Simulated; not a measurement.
# Timings for C3H2N: PBE, CCSD(T) and more

C3H2N has 6 atoms, and is taken here with a charge of −1 and with spin multiplicity 1. A run at the CCSD(T)/def2-TZVPPD level (182 basis functions) took 50 s, on 2 threads of an Arm Neoverse V1. Every run below took under a minute.

Neighbour distances: C–N 1.46 Å, C–C 1.41 to 1.86 Å, N–H 1.02 Å, C–H 1.08 Å. Single points, run with an electronic-structure code. Settings: def2-TZVPPD (182 functions). Each run used 2 threads of an Arm Neoverse V1.
- PBE-D4: 1.8 s; energy −169.95516 hartree
- r²SCAN-D4: 3.8 s; energy −170.05651 hartree
- B3LYP-D4: 2.8 s; energy −170.16502 hartree
- PBE0-D4: 2.4 s; energy −169.95473 hartree, HOMO–LUMO gap 4.22 eV
- ωB97M-V: 8.5 s; energy −170.10112 hartree
- CCSD(T) (4 frozen orbitals): 50 s; energy −169.79653 hartree, correlation energy −0.72202 hartree

With matching settings and hardware, r²SCAN-D4 took about 2.2 times as long as PBE-D4, ωB97M-V about 4.9 times and CCSD(T) about 29 times. The highest filled level lies above zero in at least one run, where the extra charge is then held only by the finite basis.

The CCSD(T) run was launched with `dft run in.yaml --threads 2 --pin off --events-out ev --progress --plain --max-ram 4352MiB`.

Each time is the wall time of a single run on a shared host, where other jobs can slow it. The times of the program are those of a development build of December 2026. Unless noted, its times include a search for a lower state from other starts. Results belong to these settings; their convergence is not shown here.
